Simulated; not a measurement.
The cost of calculations on Si2H8S

Si2H8S has 11 atoms, and is taken here as neutral and with spin multiplicity 1. A run at the CCSD(T)/def2-TZVPP level (238 basis functions) needed 37 s, on 4 threads of an Arm Neoverse V2. Every run below took under a minute.

Neighbour distances: Si–Si 2.35 Å, S–H 1.34 Å, Si–H 1.49 Å. No bond of normal length joins Si2H6 and H2S, which come within 3.00 Å. The geometry need not be a minimum. Single points, computed with an electronic-structure code. Each one ran with 4 threads of an Arm Neoverse V2.

Method     Basis                       Energy (hartree)  Correlation energy (hartree)  HOMO–LUMO gap (eV)  Wall time  Notes
LDA        def2-TZVPP (238 functions)  −978.21187        –                             –                   0.80 s
PBE-D4     def2-TZVPP (238 functions)  −981.51077        –                             –                   1.2 s
B97M-V     def2-TZVPP (238 functions)  −981.74836        –                             –                   5.5 s
r²SCAN-D4  def2-TZVPP (238 functions)  −981.91018        –                             –                   2.5 s
HF         STO-3G (35 functions)       −969.00242        –                             –                   0.10 s
B3LYP-D4   def2-TZVPP (238 functions)  −982.08237        –                             –                   1.6 s
PBE0-D4    def2-TZVPP (238 functions)  −981.60961        –                             7.73                1.8 s
ωB97M-V    def2-TZVPP (238 functions)  −981.89942        –                             –                   5.5 s
B2PLYP     def2-TZVPP (238 functions)  −981.61440        –                             –                   3.0 s      15 frozen orbitals
MP2        def2-QZVPP (450 functions)  −980.59705        −0.49730                      –                   11 s       15 frozen orbitals
RPA@PBE    def2-TZVPP (238 functions)  −980.92990        −0.90923                      –                   2.7 s      15 frozen orbitals
CCSD(T)    def2-TZVPP (238 functions)  −980.62348        −0.55328                      –                   37 s       15 frozen orbitals

On like hardware and at like settings, B2PLYP/def2-TZVPP took about 2.4 times as long as PBE-D4/def2-TZVPP, RPA@PBE/def2-TZVPP about 2.1 times and CCSD(T)/def2-TZVPP about 30 times. No ratio to PBE-D4/def2-TZVPP is drawn for MP2/def2-QZVPP, since the runs differ in settings.

The CCSD(T)/def2-TZVPP run was launched with:
    dft run in.yaml --threads 4 --pin off --events-out ev --progress --plain --max-ram 9574MiB

Times are wall-clock times, each measured once on a host shared with other jobs, which makes it rough. The program was a development build of December 2026, and later builds may differ in speed. Unless noted, its times include a search for a lower state from other starts. Results belong to these settings; their convergence is not shown here.
